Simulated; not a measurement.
# Ni3Au at 2 levels of theory: results, times and hardware

The system is a crystal of composition Ni3Au. A relaxation of cell and atoms at the r²SCAN level (4 atoms, 6×6×6 k mesh) took 94 s, on 1 thread of an Intel Xeon Platinum 8259CL (Cascade Lake). Every run below took under five minutes.

Starting cell: 4 atoms, space group Pm-3m, edges of 3.748 Å, angles of 90°, 13.17 Å³ per atom. Relaxation of cell and atoms, run with an electronic-structure code. Further output: populations. Settings: plane waves to 500 eV with PAW; a 6×6×6 k mesh; spin-polarised. r²SCAN took 94 s on 1 thread of an Intel Xeon Platinum 8259CL (Cascade Lake). Result: relaxed volume 12.29 Å³/atom, no gap, net moment 2.17 μB.

Starting cell: 4 atoms, space group Pm-3m, edges of 3.683 Å, angles of 90°, 12.49 Å³ per atom. Relaxation of cell and atoms, computed with an electronic-structure code. Further output: populations. Settings: plane waves to 420 eV with PAW; a 12×12×12 k mesh; spin-polarised. PBE took 1.9 min on 1 thread of an Arm Neoverse V2. Result: relaxed volume 12.67 Å³/atom, no gap, net moment 1.72 μB.

The r²SCAN run was launched with `dft run input.yaml --threads 1 --pin off --max-ram 2560MiB --backend cpu --events-out ev --progress --plain --runs-dir out`.

Times are wall-clock times, each measured once on a shared host, where other jobs can slow it. The program was a development build of December 2026, and later builds may differ in speed. With spin, its times can include a search for a lower state. Some runs may not have reached the lowest state. Results belong to these settings; their convergence is not shown here.
